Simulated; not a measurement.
# The cost of calculations on CH3BOS

CH3BOS has 7 atoms, and is taken here with a charge of +1 and with spin multiplicity 2. A run at the CCSD(T)/def2-TZVPP level (177 basis functions) took 2.7 min, on 2 threads of an Arm Neoverse V1. Every run below took under five minutes.

Neighbour distances include: C–S 1.88 Å, B–S 1.75 Å, B–O 1.34 Å, B–C 1.53 Å. Single points, computed with an electronic-structure code. Settings: unrestricted. Hardware for each run: 2 threads of an Arm Neoverse V1.

| Method | Basis | Energy (hartree) | Correlation energy (hartree) | Wall time | Notes |
| --- | --- | --- | --- | --- | --- |
| PBE-D4 | def2-TZVPP (177 functions) | −537.61281 | – | 6.0 s |  |
| r²SCAN-D4 | def2-TZVPP (177 functions) | −537.84674 | – | 12 s |  |
| B3LYP-D4 | def2-TZVPP (177 functions) | −537.97477 | – | 6.5 s |  |
| PBE0-D4 | def2-TZVPP (177 functions) | −537.64967 | – | 6.0 s |  |
| ωB97M-V | def2-TZVPP (177 functions) | −537.87239 | – | 35 s |  |
| B2PLYP | def2-TZVPP (177 functions) | −537.71010 | – | 12 s | 8 frozen orbitals |
| MP2 | def2-QZVPP (331 functions) | −537.18929 | −0.67477 | 55 s | 8 frozen orbitals |
| CCSD(T) | def2-TZVPP (177 functions) | −537.18720 | −0.69006 | 2.7 min | 8 frozen orbitals |

No ratio to PBE-D4/def2-TZVPP is drawn for the higher levels, because of different settings or searches for a lower state.

The CCSD(T)/def2-TZVPP run was launched with `dft run in.yaml --threads 2 --pin off --events-out ev --progress --plain --max-ram 4352MiB`.

Times are wall-clock times, each measured once on a shared host, where other jobs can slow it. The program was a development build of December 2026, and later builds may differ in speed. Unless noted, its times include a search for a lower state from other starts. Results belong to these settings; their convergence is not shown here.
